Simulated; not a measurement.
# What HF and r²SCAN cost for TiH2O2I2

TiH2O2I2 has 7 atoms, and is taken here as neutral and with spin multiplicity 1. A run at the r²SCAN-D4/def2-SVP level (121 basis functions) needed 6.0 s, on 2 threads of an Arm Neoverse V2.

Neighbour distances include: Ti–I 2.66 to 3.03 Å, O–I 1.94 Å, Ti–O 1.68 to 1.75 Å, Ti–H 1.60 Å. Single points, computed with an electronic-structure code. Each run used 2 threads of an Arm Neoverse V2.

| Method | Basis | Energy (hartree) | HOMO–LUMO gap (eV) | Wall time | Notes |
| --- | --- | --- | --- | --- | --- |
| r²SCAN-D4 | def2-SVP (121 functions) | −1596.52985 | 2.24 | 6.0 s | no search from other starts; core potential |
| HF | STO-3G (84 functions) | −14690.25912 | – | 1.6 s |  |

No cost ratio is given, since the runs differ in settings.

The r²SCAN-D4/def2-SVP run was launched with `dft run input.yaml --threads 2 --pin off --max-ram 5220MiB --events-out events.jsonl --progress --plain --runs-dir runs`.

Times are wall-clock times, each measured once on a host shared with other jobs, which makes it rough. The times of the program are those of a development build of December 2026. Unless noted, its times include a search for a lower state from other starts. The results hold for the settings shown, and need not be converged.
